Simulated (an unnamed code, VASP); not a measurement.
# NiSi32C32: results and run times by method

The system is a supercell of composition NiSi32C32 with a charge of +2 per cell. A run at the HSE06 level (65 atoms, 1×1×1 shifted k mesh) took 30 s in the unnamed code, on one NVIDIA H100 GPU and 4 threads of an AMD EPYC 7R13 (Zen 3).

Cell: 65 atoms, edges of 8.714 Å, angles of 90°, 10.18 Å³ per atom. Single point with forces, populations, fields on a grid and analysis of states, computed with the unnamed code. Settings: plane waves to 420 eV with PAW; a 1×1×1 shifted k mesh; no spin polarisation; symmetry off. HSE06 took 30 s on one NVIDIA H100 GPU and 4 threads of an AMD EPYC 7R13 (Zen 3). Result: largest force 0.320 eV/Å.

At one k point in this cell, the results of HSE06 may be off.

Cell: 65 atoms, edges of 8.714 Å, angles of 90°, 10.18 Å³ per atom. Its atoms' positions may differ from those above. Single point with forces and stress, computed with VASP 6.6.1. Settings: plane waves to 520 eV with PAW (C, Ni, Si); a 1×1×1 shifted k mesh; no spin polarisation; symmetry off. PBEsol result: no gap, largest force 0.421 eV/Å.

The HSE06 run was launched with `dft run in.yaml --threads 4 --pin off --max-ram 42750MiB --runs-dir r --events-out ev --progress --plain --backend cuda --devices 0, --max-vram 37GiB`.

Times are wall-clock times, each measured once on a shared host, where other jobs can slow it. Other jobs may have used the GPU too. The times of the unnamed code are those of a development build of December 2026. The 1×1×1 mesh is coarse, and a denser one would cost more. The results hold for the settings shown, and need not be converged.
